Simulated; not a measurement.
# C6H7NOS: results and run times by method

C6H7NOS (SMILES C=Cc1cnc(OC)s1) has 16 atoms, and is taken here as neutral and with spin multiplicity 1. A run at the CCSD(T)/def2-SVP level (165 basis functions) needed 3.1 min, on 2 threads of an Intel Xeon at 2.5 GHz (Skylake/Cascade Lake).

Neighbour distances include: C–S 1.76 Å, C–O 1.33 to 1.43 Å, C–N 1.30 to 1.37 Å, C–C 1.34 to 1.45 Å. Single points, run with an electronic-structure code. Hardware for each run: 2 threads of an Intel Xeon at 2.5 GHz (Skylake/Cascade Lake).
- MP2 (def2-TZVPP, 388 functions; 13 frozen orbitals): 70 s; energy −759.79806 hartree, correlation energy −1.56511 hartree
- CCSD(T) (def2-SVP, 165 functions; 13 frozen orbitals): 3.1 min; energy −759.05915 hartree, correlation energy −1.37640 hartree

No ratio is drawn from the two times, since the runs differ in settings.

Another geometry was used too. Neighbour distances include: C–S 1.75 to 1.76 Å, C–O 1.33 to 1.42 Å, C–N 1.29 to 1.36 Å, C–C 1.33 to 1.44 Å. Single point, run with an electronic-structure code. Settings: def2-SVP (165 functions); no search from other starts. r²SCAN-D4 took 8.4 s on 2 threads of an Intel Xeon at 2.5 GHz (Skylake/Cascade Lake). Result: energy −760.36181 hartree, HOMO–LUMO gap 3.46 eV.

The CCSD(T)/def2-SVP run was launched with `dft run input.yaml --threads 2 --pin off --max-ram 5220MiB --events-out events.jsonl --progress --plain --runs-dir runs`.

Times are wall-clock times, each measured once on a host shared with other jobs, which makes it rough. The times of the program are those of a development build of December 2026. Unless noted, its times include a search for a lower state from other starts. The results hold for the settings shown, and need not be converged.
